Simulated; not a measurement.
# The cost of calculations on C6H12Cl4Si4

C6H12Cl4Si4 (SMILES Cl[SiH]1C[Si]2(Cl)C3[SiH2]C[Si](Cl)(Cl)C2CC31) has 26 atoms, and is taken here as neutral and with spin multiplicity 1. A run at the r²SCAN-D4/def2-SVP level (288 basis functions) finished in 2.8 s, on 8 threads of an Intel Xeon 6975P-C (Granite Rapids).

Neighbour distances include: Si–Cl 2.02 to 2.03 Å, Si–C 1.90 to 1.92 Å, C–C 1.54 to 1.55 Å, Si–H 1.46 to 1.47 Å. Single points, computed with an electronic-structure code. Hardware for each run: 8 threads of an Intel Xeon 6975P-C (Granite Rapids).
- r²SCAN-D4 (def2-SVP, 288 functions; no search from other starts): 2.8 s; energy −3233.47467 hartree, HOMO–LUMO gap 6.30 eV
- HF (STO-3G, 114 functions): 0.60 s; energy −3192.57478 hartree

No ratio is drawn from the two times, since the runs differ in settings.

The r²SCAN-D4/def2-SVP run was launched with `dft run input.yaml --threads 8 --pin off --max-ram 13920MiB --events-out events.jsonl --progress --plain --runs-dir runs`.

Times are wall-clock times, each measured once on a shared host, where other jobs can slow it. The program was a development build of December 2026, and later builds may differ in speed. Unless noted, its times include a search for a lower state from other starts. The results hold for the settings shown, and need not be converged.
